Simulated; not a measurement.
What LDA and CCSD(T) cost for CH4F3NZr

CH4F3NZr has 10 atoms, and is taken here as neutral and with spin multiplicity 1. A run at the CCSD(T)/def2-TZVPP level (267 basis functions) took 12 min, on 4 threads of an Arm Neoverse V1.

Neighbour distances include: Zr–F 1.91 Å, Zr–N 2.01 Å, Zr–C 3.08 Å, C–N 1.45 Å. Single points, computed with an electronic-structure code. Settings: core potential. Each one ran with 4 threads of an Arm Neoverse V1.

Method     Basis                       Energy (hartree)  Correlation energy (hartree)  HOMO–LUMO gap (eV)  Dipole (D)  Wall time  Notes
LDA        def2-TZVPP (267 functions)  −439.49242        –                             4.15                –           1.9 s
revPBE-D4  def2-TZVPP (267 functions)  −442.25300        –                             4.31                –           3.1 s
B97M-V     def2-TZVPP (267 functions)  −442.21821        –                             4.81                –           16 s
r²SCAN-D4  def2-TZVPP (267 functions)  −442.17793        –                             4.74                2.77        8.0 s      also forces
BHLYP-D4   def2-TZVPP (267 functions)  −442.07167        –                             8.71                –           5.0 s
HSE06-D4   def2-TZVPP (267 functions)  −441.89844        –                             5.75                –           4.8 s
PBE0-D4    def2-TZVPP (267 functions)  −441.91726        –                             6.54                –           4.4 s
PBE-QIDH   def2-TZVPP (267 functions)  −441.80617        –                             –                   –           9.0 s      5 frozen orbitals
MP2        def2-QZVPP (486 functions)  −441.62999        −1.64206                      –                   –           29 s       5 frozen orbitals
RPA@PBE    def2-TZVPP (267 functions)  −442.12775        −2.26220                      –                   –           11 s       5 frozen orbitals
CCSD(T)    def2-TZVPP (267 functions)  −441.51893        −1.55419                      –                   –           12 min     5 frozen orbitals

At the same numerical settings on the same kind of machine, PBE-QIDH/def2-TZVPP took about 4.7 times as long as LDA/def2-TZVPP, RPA@PBE/def2-TZVPP about 5.5 times and CCSD(T)/def2-TZVPP about 380 times. No ratio to LDA/def2-TZVPP is drawn for r²SCAN-D4/def2-TZVPP or MP2/def2-QZVPP, since the runs differ in settings.

The CCSD(T)/def2-TZVPP run was launched with:
    dft run in.yaml --threads 4 --pin off --events-out ev --progress --plain --max-ram 11315MiB

Times are wall-clock times, each measured once on a host shared with other jobs, which makes it rough. The program was a development build of December 2026, and later builds may differ in speed. Unless noted, its times include a search for a lower state from other starts. Results belong to these settings; their convergence is not shown here.
